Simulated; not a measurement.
# Timings for C2H9BOSi: CCSD and B2PLYP

C2H9BOSi (SMILES CBO[SiH2]C) has 14 atoms, and is taken here as neutral and with spin multiplicity 3, which need not be its ground state. A run at the B2PLYP/cc-pVTZ level (280 basis functions) took 55 s, on 4 threads of an Intel Xeon Platinum 8259CL (Cascade Lake). Every run below took under a minute.

Neighbour distances include: Si–O 1.66 Å, Si–C 1.86 Å, B–O 1.35 Å, B–C 1.56 Å. Single points, run with an electronic-structure code. Settings: unrestricted. Each run used 4 threads of an Intel Xeon Platinum 8259CL (Cascade Lake).

| Method | Basis | Energy (hartree) | Correlation energy (hartree) | Wall time | Notes |
| --- | --- | --- | --- | --- | --- |
| B2PLYP | cc-pVTZ (280 functions) | −470.87590 | – | 55 s | 9 frozen orbitals; also forces |
| CCSD | STO-3G (38 functions) | −464.01962 | −0.27055 | 1.8 s | 9 frozen orbitals |

No cost ratio is given, since the runs differ in settings.

The B2PLYP/cc-pVTZ run was launched with `dft run in.yaml --threads 4 --pin off --events-out ev --progress --plain --max-ram 10444MiB`.

Times are wall-clock times, each measured once on a host shared with other jobs, which makes it rough. The program was a development build of December 2026, and later builds may differ in speed. Unless noted, its times include a search for a lower state from other starts. Results belong to these settings; their convergence is not shown here.
